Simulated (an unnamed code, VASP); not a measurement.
# WSi2As4 at 4 levels of theory: results, times and hardware

The system is a slab of composition WSi2As4. A run at the HSE06 level (7 atoms, 6×6×1 k mesh) needed 14 min in the unnamed code, on 4 threads of an Arm Neoverse V1.

Cell: 7 atoms, edges of 3.604, 3.604 and 43.633 Å, angles of 90°, 90° and 120°. Single points with forces, stress and bands on a path, computed with the unnamed code. Settings: no spin polarisation. Each run used 4 threads of an Arm Neoverse V1.

| Method | Basis | k mesh | Gap (eV) | Largest force (eV/Å) | Wall time |
| --- | --- | --- | --- | --- | --- |
| PBE | PAW, 420 eV | 12×12×1 | 0.48 | 0.349 | 26 s |
| r²SCAN | PAW, 500 eV | 12×12×1 | 0.55 | 0.001 | 35 s |
| HSE06 | PAW, 420 eV | 6×6×1 | 0.73 | 0.089 | 14 min |

No ratio to PBE is drawn for r²SCAN or HSE06, since the runs differ in settings.

The cell is the same as above. Single points with forces and stress, computed with VASP 6.6.1. Settings: no spin polarisation.

| Method | Basis | k mesh | Gap (eV) | Largest force (eV/Å) | Hardware |
| --- | --- | --- | --- | --- | --- |
| PBE | PAW (As, Si, W_sv), 400 eV | 12×12×1 | 0.48 | 0.402 | 1 MPI rank, AMD EPYC (Zen 5) |
| r²SCAN | PAW (As, Si, W_sv), 440 eV | 12×12×1 | 0.55 | 0.024 | 1 MPI rank, AMD EPYC (Zen 5) |
| PBE0 | PAW (As, Si, W_sv), 400 eV | 6×6×1 | 1.34 | 0.111 | 4 MPI ranks, Intel Xeon Platinum 8375C (Ice Lake) |

Another structure of this composition, at the start: 7 atoms, edges of 3.624, 3.624 and 42.503 Å, angles of 90°, 90° and 120°. Relaxation of the atoms and part of the cell, run with the unnamed code. Further output: fields on a grid. Settings: plane waves to 500 eV with PAW; a 12×12×1 k mesh; no spin polarisation. r²SCAN took 2.5 min on 4 threads of an Arm Neoverse V1. Result: gap 0.55 eV.

The HSE06 run was launched with `dft run input.yaml --threads 4 --pin off --max-ram 5529MiB --backend cpu --events-out ev --progress --plain --runs-dir out`.

Times are wall-clock times, each measured once on a shared host, where other jobs can slow it. The unnamed code was a development build of December 2026, and later builds may differ in speed. Gaps lie between the cell's highest filled and lowest empty level on the k mesh. Results belong to these settings; their convergence is not shown here.
